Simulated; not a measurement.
C2H6CuSe2: results and run times by method

C2H6CuSe2 has 11 atoms, and is taken here with a charge of −1 and with spin multiplicity 1. A run at the RPA@PBE/def2-TZVPD level (290 basis functions) took 23 s, on 4 threads of an Arm Neoverse N1, building on an earlier run.

Neighbour distances: Cu–Se 2.32 Å, C–Se 1.99 Å, C–H 1.10 Å. Single points, run with an electronic-structure code. Settings: def2-TZVPD (290 functions); no search from other starts; started from an earlier run. Hardware for each run: 4 threads of an Arm Neoverse N1.

Method      Energy (hartree)  Correlation energy (hartree)  HOMO–LUMO gap (eV)  Wall time  Notes
PBE-D4      −6522.57684       –                             2.88                9.0 s
r²SCAN-D4   −6523.55912       –                             3.49                18 s
PBE0-D4     −6522.73538       –                             4.54                27 s       also forces
r²SCANh-D4  −6523.52670       –                             4.13                25 s
ωB97M-V     −6523.22629       –                             7.17                48 s
MP2         −6519.35657       −1.35926                      –                   20 s       29 frozen orbitals
RPA@PBE     −6519.86725       −1.97579                      –                   23 s       29 frozen orbitals

No ratio to PBE-D4 is drawn for the higher levels, because of different settings or a start from an earlier run.

The RPA@PBE run was launched with:
    dft run in.yaml --threads 4 --pin off --events-out ev --progress --plain --max-ram 4787MiB

Each time is the wall time of a single run on a shared host, where other jobs can slow it. The times of the program are those of a development build of December 2026. The results hold for the settings shown, and need not be converged.
